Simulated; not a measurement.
# How long does HSE06 take for Zn7Sn4O16?

The system is a supercell of composition Zn7Sn4O16. A run at the HSE06 level (27 atoms, 1×1×1 shifted k mesh) needed 47 s, on one NVIDIA H100 GPU and 2 threads of an AMD EPYC 7R13 (Zen 3), building on an earlier run. Every run below took under a minute.

Cell: 27 atoms, edges of 5.993, 6.243 and 8.672 Å, angles of 90°, 12.02 Å³ per atom. Single points with forces, computed with an electronic-structure code. Settings: a 1×1×1 shifted k mesh; spin-polarised; total moment held. Each one ran with one NVIDIA H100 GPU and 2 threads of an AMD EPYC 7R13 (Zen 3).

| Method | Basis | Gap (eV) | Largest force (eV/Å) | Net moment (μB) | Wall time | Notes |
| --- | --- | --- | --- | --- | --- | --- |
| LDA | PAW (an earlier set), 420 eV | 0.08 | 0.368 | 2.00 | 3.5 s |  |
| PBEsol | PAW (an earlier set), 550 eV | 0.09 | 0.026 | 2.00 | 3.3 s |  |
| HSE06 | PAW (an earlier set), 420 eV | 0.59 | 0.745 | 2.00 | 47 s | started from an earlier run; also populations, field gradients and analysis of states |

No ratio to LDA is drawn for HSE06, since the runs differ in settings. The gap is 0.51 eV wider with HSE06 than with LDA. At one k point in this cell, the results of HSE06 may be off.

Each time is the wall time of a single run on a shared host, where other jobs can slow it. Other jobs may have used the GPU too. The program was a development build of December 2026, and later builds may differ in speed. With spin, its times can include a search for a lower state. Gaps lie between the cell's highest filled and lowest empty level on the k mesh. The 1×1×1 mesh is coarse, and a denser one would cost more. Results belong to these settings; their convergence is not shown here.
